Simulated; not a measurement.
What PBE and PBE0 cost for C38H24F6O12S6

C38H24F6O12S6 has 86 atoms, and is taken here with a charge of −1 and with spin multiplicity 2. A run at the PBE0-D4/def2-SVP level (1012 basis functions) took 14 s, on one NVIDIA H100 GPU and 11 threads of an AMD EPYC 7R13 (Zen 3). Every run below took under five minutes.

Neighbour distances include: C–S 1.74 to 1.76 Å, C–F 1.36 Å, C–O 1.36 to 1.43 Å, C–C 1.39 to 1.52 Å. Single points, computed with an electronic-structure code. Settings: def2-SVP (1012 functions); unrestricted; no search from other starts; density fitting. Each run used one NVIDIA H100 GPU and 11 threads of an AMD EPYC 7R13 (Zen 3).

Method   Energy (hartree)  Wall time  Notes
BLYP-D4  −5349.87129       10 s       started from an earlier run
PBE-D4   −5346.30156       7.0 s      started from an earlier run
PBE0-D4  −5346.52417       14 s

No ratio to PBE-D4 is drawn for PBE0-D4, since the runs differ in settings. The highest filled level lies above zero in at least one run, where the extra charge is then held only by the finite basis.

Another geometry was used too. Neighbour distances include: C–S 1.25 to 2.20 Å, C–F 1.28 to 1.43 Å, C–O 1.03 to 1.72 Å, C–C 1.14 to 1.76 Å. No bond of normal length joins C38H21F6O12S6, H, H and H, which come within 1.47 Å. The geometry need not be a minimum. Single point with forces, computed with an electronic-structure code. Settings: STO-3G (358 functions); unrestricted. MP2 (no frozen orbitals) took 66 s on one NVIDIA H100 GPU and 11 threads of an AMD EPYC 7R13 (Zen 3). Result: energy −5267.96551 hartree, correlation energy −2.71281 hartree.

⟨S²⟩ of the unrestricted determinant reaches 5.11, against 0.75 for a pure spin state.

The PBE0-D4/def2-SVP run was launched with:
    dft run in.yaml --threads 11 --pin off --events-out ev --progress --plain --max-ram 166912MiB --backend cuda --devices 0, --max-vram 75GiB

Times are wall-clock times, each measured once on a host shared with other jobs, which makes it rough. The times of the program are those of a development build of December 2026. Unless noted, its times include a search for a lower state from other starts. The results hold for the settings shown, and need not be converged.
